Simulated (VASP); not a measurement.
# MnAl3 at 2 levels of theory: results, times and hardware

The system is a crystal of composition MnAl3. A run at the r²SCAN level (4 atoms, 12×12×12 k mesh) finished in 20 min in VASP, with 1 MPI rank on an Intel Xeon.

Cell: 4 atoms, space group Fm-3m, edges of 4.298 Å, angles of 60°, 14.04 Å³ per atom. Single points with populations, run with VASP 6.6.1. Settings: plane waves to 520 eV with PAW (Al, Mn_pv); a 12×12×12 k mesh; spin-polarised. Hardware for each run: 1 MPI rank on an Intel Xeon.

| Method | Gap (eV) | Pressure (GPa) | Net moment (μB) | Wall time |
| --- | --- | --- | --- | --- |
| PBE | none | 0.1 | 1.50 | 1.8 min |
| r²SCAN | none | 6.7 | 3.03 | 20 min |

No ratio is drawn from the two times, since the runs differ in settings. The time of r²SCAN includes a first step with PBE, which took 80 s.

Each step of the r²SCAN run was launched with `mpirun -np 1 vasp_std > vasp.out`.

Each time is the wall time of a single run on a host shared with other jobs, which makes it rough. The results hold for the settings shown, and need not be converged.
